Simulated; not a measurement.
# C5H12: results and run times by method

C5H12 has 17 atoms, and is taken here with a charge of +1 and with spin multiplicity 2. A run at the CCSD(T)/def2-TZVPP level (323 basis functions) needed 34 s, on one NVIDIA H100 GPU and 2 threads of an AMD EPYC 7R13 (Zen 3).

Neighbour distances: C–C 1.53 Å, C–H 1.09 Å. Single points, run with an electronic-structure code. Settings: unrestricted.

| Method | Basis | Energy (hartree) | Correlation energy (hartree) | Wall time | Hardware | Notes |
| --- | --- | --- | --- | --- | --- | --- |
| PBE-D4 | def2-TZVPP (323 functions) | −197.17045 | – | 32 s | 1 × NVIDIA H100 + 2 threads, AMD EPYC 7R13 (Zen 3) |  |
| r²SCAN-D4 | def2-TZVPP (323 functions) | −197.32261 | – | 35 s | 1 × NVIDIA H100 + 2 threads, AMD EPYC 7R13 (Zen 3) |  |
| HF | 3-21G (69 functions) | −194.85963 | – | 12 s | 1 thread, Arm Neoverse V2 |  |
| B3LYP-D4 | def2-TZVPP (323 functions) | −197.46973 | – | 22 s | 1 × NVIDIA H100 + 2 threads, AMD EPYC 7R13 (Zen 3) |  |
| PBE0-D4 | def2-TZVPP (323 functions) | −197.19938 | – | 21 s | 1 × NVIDIA H100 + 2 threads, AMD EPYC 7R13 (Zen 3) |  |
| ωB97M-V | def2-TZVPP (323 functions) | −197.30727 | – | 22 s | 1 × NVIDIA H100 + 2 threads, AMD EPYC 7R13 (Zen 3) |  |
| B2PLYP | def2-TZVPP (323 functions) | −197.23440 | – | 29 s | 1 × NVIDIA H100 + 2 threads, AMD EPYC 7R13 (Zen 3) | 5 frozen orbitals |
| MP2 | def2-QZVPP (645 functions) | −196.94400 | −0.91553 | 29 s | 1 × NVIDIA H100 + 2 threads, AMD EPYC 7R13 (Zen 3) | 5 frozen orbitals |
| CCSD(T) | def2-TZVPP (323 functions) | −196.98370 | −0.96510 | 34 s | 1 × NVIDIA H100 + 2 threads, AMD EPYC 7R13 (Zen 3) | 5 frozen orbitals |

No ratio to PBE-D4/def2-TZVPP is drawn for the higher levels, because of different settings or searches for a lower state. A busy host probably lengthened several of these runs.

The CCSD(T)/def2-TZVPP run was launched with `dft run in.yaml --threads 2 --pin off --events-out ev --progress --plain --max-ram 32768MiB --backend cuda --devices 0, --max-vram 18GiB`.

Each time is the wall time of a single run on a shared host, where other jobs can slow it. Other jobs may have used the GPU too. The program was a development build of December 2026, and later builds may differ in speed. Unless noted, its times include a search for a lower state from other starts. Results belong to these settings; their convergence is not shown here.
